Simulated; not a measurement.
# CH6Si2 at 6 levels of theory: results, times and hardware

CH6Si2 has 9 atoms, and is taken here as neutral and with spin multiplicity 1. A run at the CCSD(T)/def2-TZVPP level (199 basis functions) needed 60 s, on 2 threads of an Arm Neoverse N1. Every run below took under five minutes.

Neighbour distances include: Si–Si 2.53 Å, Si–C 1.74 to 1.79 Å, Si–H 1.49 to 1.59 Å, C–H 1.08 Å. No bond of normal length joins CH4Si2 and H2, which come within 2.95 Å. Single points, run with an electronic-structure code. Settings: def2-TZVPP (199 functions). Hardware for each run: 2 threads of an Arm Neoverse N1.

| Method | Energy (hartree) | Correlation energy (hartree) | HOMO–LUMO gap (eV) | Wall time | Notes |
| --- | --- | --- | --- | --- | --- |
| PBE-D4 | −620.27254 | – | – | 3.5 s |  |
| r²SCAN-D4 | −620.54574 | – | – | 6.5 s |  |
| B3LYP-D4 | −620.68750 | – | – | 4.2 s |  |
| PBE0-D4 | −620.33200 | – | 5.56 | 4.6 s |  |
| ωB97M-V | −620.55160 | – | – | 15 s |  |
| CCSD(T) | −619.64089 | −0.49735 | – | 60 s | 11 frozen orbitals |

With matching settings and hardware, r²SCAN-D4 took about 1.9 times as long as PBE-D4, ωB97M-V about 4.2 times and CCSD(T) about 17 times.

The CCSD(T) run was launched with `dft run in.yaml --threads 2 --pin off --events-out ev --progress --plain --max-ram 4352MiB`.

Each time is the wall time of a single run on a host shared with other jobs, which makes it rough. The times of the program are those of a development build of December 2026. Unless noted, its times include a search for a lower state from other starts. Results belong to these settings; their convergence is not shown here.
